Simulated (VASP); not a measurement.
# Rb2ScTlBr6 at 2 levels of theory: results, times and hardware

The system is a crystal of composition Rb2ScTlBr6. A run at the r²SCAN level (10 atoms, 3×3×3 k mesh) took 21 min in VASP, with 1 MPI rank on an AMD EPYC 7571.

Cell: 10 atoms, space group Fm-3m, edges of 8.262 Å, angles of 60°, 39.88 Å³ per atom. Single points with forces and stress, computed with VASP 6.6.1. Settings: no spin polarisation.
- LDA (plane waves to 500 eV with PAW (Br, Rb_sv, Sc_sv, Tl_d); 4×4×4 mesh): 3.0 min with 1 MPI rank on an AMD EPYC (Zen 5); gap 2.84 eV, pressure −2.3 GPa, largest force 0.174 eV/Å
- r²SCAN (plane waves to 520 eV with PAW (Br, Rb_sv, Sc_sv, Tl_d); 3×3×3 mesh; also fields on a grid): 21 min with 1 MPI rank on an AMD EPYC 7571; gap 3.52 eV, pressure −0.6 GPa, largest force 0.035 eV/Å

No ratio is drawn from the two times, since the runs differ in hardware and settings. The time of r²SCAN includes a first step with PBE, which took 4.4 min.

Each step of the r²SCAN run was launched with `mpirun -np 1 vasp_std > vasp.out`.

Times are wall-clock times, each measured once on a host shared with other jobs, which makes it rough. Gaps are read on the k mesh, which can miss the band edges. Results belong to these settings; their convergence is not shown here.
